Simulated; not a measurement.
C4H4BFO: results and run times by method

C4H4BFO (SMILES OC1=CC=CB1F) has 11 atoms, and is taken here as neutral and with spin multiplicity 1. A run at the CCSD(T)/def2-SVP level (118 basis functions) needed 50 s, on 2 threads of an AMD EPYC (Zen 3).

Neighbour distances include: C–O 1.35 Å, B–F 1.33 Å, C–C 1.35 to 1.49 Å, B–C 1.55 to 1.62 Å. Single points, run with an electronic-structure code. Each run used 2 threads of an AMD EPYC (Zen 3).

Method   Basis                       Energy (hartree)  Correlation energy (hartree)  Wall time  Notes
MP2      def2-TZVPP (273 functions)  −354.13469        −1.19275                      25 s       7 frozen orbitals
CCSD(T)  def2-SVP (118 functions)    −353.55653        −1.02861                      50 s       7 frozen orbitals

No ratio is drawn from the two times, since the runs differ in settings.

Another geometry was used too. Neighbour distances include: C–O 1.36 Å, B–F 1.32 Å, C–C 1.34 to 1.47 Å, B–C 1.56 to 1.60 Å. Single point, run with an electronic-structure code. Settings: def2-SVP (118 functions); no search from other starts. r²SCAN-D4 took 4.5 s on 2 threads of an AMD EPYC (Zen 3). Result: energy −354.30287 hartree, HOMO–LUMO gap 1.78 eV.

The CCSD(T)/def2-SVP run was launched with:
    dft run input.yaml --threads 2 --pin off --max-ram 5220MiB --events-out events.jsonl --progress --plain --runs-dir runs

Each time is the wall time of a single run on a host shared with other jobs, which makes it rough. The times of the program are those of a development build of December 2026. Unless noted, its times include a search for a lower state from other starts. The results hold for the settings shown, and need not be converged.
